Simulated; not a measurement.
# ZrCl4: results and run times by method

The system is a crystal of composition ZrCl4. A relaxation of cell and atoms at the r²SCAN+rVV10 level (10 atoms, 4×4×4 k mesh) took 4.5 min, on 4 threads of an Arm Neoverse V2. Every run below took under five minutes.

Starting cell: 10 atoms, space group Fdd2, edges of 7.140, 6.878 and 8.285 Å, angles of 55.3°, 52.3° and 72.4°, 26.39 Å³ per atom. Relaxation of cell and atoms, run with an electronic-structure code. Further output: fields on a grid. Settings: plane waves to 500 eV with PAW; a 4×4×4 k mesh; no spin polarisation. r²SCAN+rVV10 took 4.5 min on 4 threads of an Arm Neoverse V2. Result: relaxed volume 25.65 Å³/atom, gap 3.46 eV.

Starting cell: 10 atoms, space group Fdd2, edges of 7.331, 7.206 and 8.756 Å, angles of 53.6°, 52.3° and 74.1°, 29.19 Å³ per atom. Relaxation of cell and atoms, run with an electronic-structure code. Settings: plane waves to 420 eV with PAW; a 4×4×4 k mesh; no spin polarisation. PBEsol took 42 s on 4 threads of an Arm Neoverse V2. Result: relaxed volume 26.39 Å³/atom, gap 3.09 eV.

The r²SCAN+rVV10 run was launched with `dft run input.yaml --threads 4 --pin off --max-ram 4608MiB --backend cpu --events-out ev --progress --plain --runs-dir out`.

Times are wall-clock times, each measured once on a host shared with other jobs, which makes it rough. The times of the program are those of a development build of December 2026. Gaps are read on the k mesh, which can miss the band edges. The results hold for the settings shown, and need not be converged.
